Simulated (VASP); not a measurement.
# The cost of calculations on AuCN

The system is a crystal of composition AuCN. A run at the r²SCAN level (3 atoms, 7×7×5 k mesh) took 1.9 min in VASP, with 1 MPI rank on an Intel Xeon Platinum 8375C (Ice Lake). Every run below took under five minutes.

Cell: 3 atoms, space group P6mm, edges of 3.662, 3.662 and 5.113 Å, angles of 90°, 90° and 120°, 19.79 Å³ per atom. Single points with forces and stress, run with VASP 6.6.1. Settings: no spin polarisation.

| Method | Basis | k mesh | Gap (eV) | Pressure (GPa) | Largest force (eV/Å) | Wall time | Hardware |
| --- | --- | --- | --- | --- | --- | --- | --- |
| LDA | PAW (Au, C, N), 600 eV | 9×9×6 | 1.93 | −6.0 | 0.082 | 56 s | 1 MPI rank, Intel Xeon Platinum 8375C (Ice Lake) |
| PBE | PAW (Au, C, N), 600 eV | 6×6×4 | 1.88 | −0.7 | 0.205 | 18 s | 1 MPI rank, Intel Xeon Platinum 8488C (Sapphire Rapids) |
| r²SCAN | PAW (Au, C, N), 660 eV | 7×7×5 | 2.71 | −3.1 | 0.434 | 1.9 min | 1 MPI rank, Intel Xeon Platinum 8375C (Ice Lake) |

No ratio to PBE is drawn for r²SCAN, since the runs differ in hardware and settings. The time of r²SCAN includes a first step with PBE, which took 35 s.

Each step of the r²SCAN run was launched with `mpirun -np 1 vasp_std > vasp.out`.

Times are wall-clock times, each measured once on a shared host, where other jobs can slow it. Gaps are read on the k mesh, which can miss the band edges. The results hold for the settings shown, and need not be converged.
